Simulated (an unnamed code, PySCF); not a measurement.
# Timings for SnIClF2: LDA, CCSD(T) and more

SnIClF2 (SMILES [F][Sn]([F])([Cl])[I]) has 5 atoms, and is taken here as neutral and with spin multiplicity 1. A run at the CCSD(T)/def2-TZVPP level (204 basis functions) finished in 3.6 s in the unnamed code, on one NVIDIA H100 GPU and 2 threads of an AMD EPYC 7R13 (Zen 3).

Neighbour distances: Sn–I 2.62 Å, Sn–Cl 2.28 Å, Sn–F 1.89 Å. Single points, run with the unnamed code. Settings: core potential.

| Method | Basis | Energy (hartree) | Correlation energy (hartree) | HOMO–LUMO gap (eV) | Dipole (D) | Wall time | Hardware | Notes |
| --- | --- | --- | --- | --- | --- | --- | --- | --- |
| LDA | def2-TZVPP (204 functions) | −1168.66254 | – | 3.27 | – | 4.2 s | 2 threads, AMD EPYC 7R13 (Zen 3) |  |
| BLYP-D4 | def2-TZVPP (204 functions) | −1172.05043 | – | 3.31 | – | 6.0 s | 2 threads, AMD EPYC 7R13 (Zen 3) |  |
| B97M-V | def2-TZVPP (204 functions) | −1171.95552 | – | 4.05 | – | 16 s | 2 threads, AMD EPYC 7R13 (Zen 3) |  |
| r²SCAN-D4 | def2-TZVPP (204 functions) | −1172.25041 | – | 3.92 | 2.59 | 13 s | 2 threads, AMD EPYC 7R13 (Zen 3) | also forces |
| BHLYP-D4 | def2-TZVPP (204 functions) | −1171.97678 | – | 7.42 | – | 15 s | 2 threads, AMD EPYC 7R13 (Zen 3) |  |
| HSE06-D4 | def2-TZVPP (204 functions) | −1171.82355 | – | 4.72 | – | 10 s | 2 threads, AMD EPYC 7R13 (Zen 3) |  |
| PBE0-D4 | def2-TZVPP (204 functions) | −1171.84213 | – | 5.48 | – | 9.6 s | 2 threads, AMD EPYC 7R13 (Zen 3) |  |
| PBE-QIDH | def2-TZVPP (204 functions) | −1171.38284 | – | – | – | 9.0 s | 2 threads, AMD EPYC 7R13 (Zen 3) | 15 frozen orbitals |
| MP2 | def2-QZVPP (348 functions) | −1170.62792 | −1.94601 | – | – | 4.0 s | 1 × NVIDIA H100 + 2 threads, AMD EPYC 7R13 (Zen 3) | 15 frozen orbitals |
| RPA@PBE | def2-TZVPP (204 functions) | −1170.64730 | −2.07321 | – | – | 9.0 s | 2 threads, AMD EPYC 7R13 (Zen 3) | 15 frozen orbitals |
| CCSD(T) | def2-TZVPP (204 functions) | −1170.16072 | −1.50710 | – | – | 3.6 s | 1 × NVIDIA H100 + 2 threads, AMD EPYC 7R13 (Zen 3) | 15 frozen orbitals |

On like hardware and at like settings, RPA@PBE/def2-TZVPP took about as long as PBE-QIDH/def2-TZVPP. No ratio to PBE-QIDH/def2-TZVPP is drawn for MP2/def2-QZVPP or CCSD(T)/def2-TZVPP, since the runs differ in hardware or settings. A busy host probably lengthened several of these runs.

Neighbour distances: Sn–I 2.62 Å, Sn–Cl 2.28 Å, Sn–F 1.89 Å. Single points, run with PySCF 2.14.0. Hardware for each run: 1 thread of an Intel Xeon at 2.7 GHz.

| Method | Basis | Energy (hartree) | Correlation energy (hartree) | HOMO–LUMO gap (eV) | Dipole (D) | Notes |
| --- | --- | --- | --- | --- | --- | --- |
| HF | def2-SVP (98 functions) | −1168.20711 | – | 11.79 | 2.85 | core potential; also forces |
| PBE0 | def2-SVP (98 functions) | −1171.39304 | – | 5.47 | 2.51 | core potential; also forces |
| B2PLYP | def2-TZVP (199 functions) | −1171.55123 | – | – | – | 15 frozen orbitals; core potential |
| MP2 | 3-21G (93 functions) | −13539.20863 | −0.35666 | – | – | 43 frozen orbitals; also forces |

The CCSD(T)/def2-TZVPP run was launched with `dft run in.yaml --threads 2 --pin off --events-out ev --progress --plain --max-ram 32768MiB --backend cuda --devices 0, --max-vram 18GiB`.

Each time is the wall time of a single run on a shared host, where other jobs can slow it. Other jobs may have used the GPU too. The unnamed code was a development build of December 2026, and later builds may differ in speed. Unless noted, its times include a search for a lower state from other starts. The results hold for the settings shown, and need not be converged.
